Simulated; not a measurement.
# C2H2SiSn: results and run times by method

C2H2SiSn (SMILES C#[C][Sn]#[SiH]) has 6 atoms, and is taken here as neutral and with spin multiplicity 1. A run at the r²SCAN-D4/def2-SVP level (82 basis functions) finished in 1.4 s, on 2 threads of an Arm Neoverse V1. Every run below took under ten seconds.

Neighbour distances include: Sn–Si 2.60 Å, Sn–C 2.16 Å, C–C 1.21 Å, Si–H 1.51 Å. Single points, run with an electronic-structure code. Hardware for each run: 2 threads of an Arm Neoverse V1.

| Method | Basis | Energy (hartree) | Wall time | Notes |
| --- | --- | --- | --- | --- |
| r²SCAN-D4 | def2-SVP (82 functions) | −580.91056 | 1.4 s | no search from other starts; core potential |
| HF | STO-3G (48 functions) | −6324.69057 | 0.44 s |  |

No cost ratio is given, since the runs differ in settings.

The r²SCAN-D4/def2-SVP run was launched with `dft run input.yaml --threads 2 --pin off --max-ram 4350MiB --events-out events.jsonl --progress --plain --runs-dir runs`.

Each time is the wall time of a single run on a shared host, where other jobs can slow it. The program was a development build of December 2026, and later builds may differ in speed. Unless noted, its times include a search for a lower state from other starts. The results hold for the settings shown, and need not be converged.
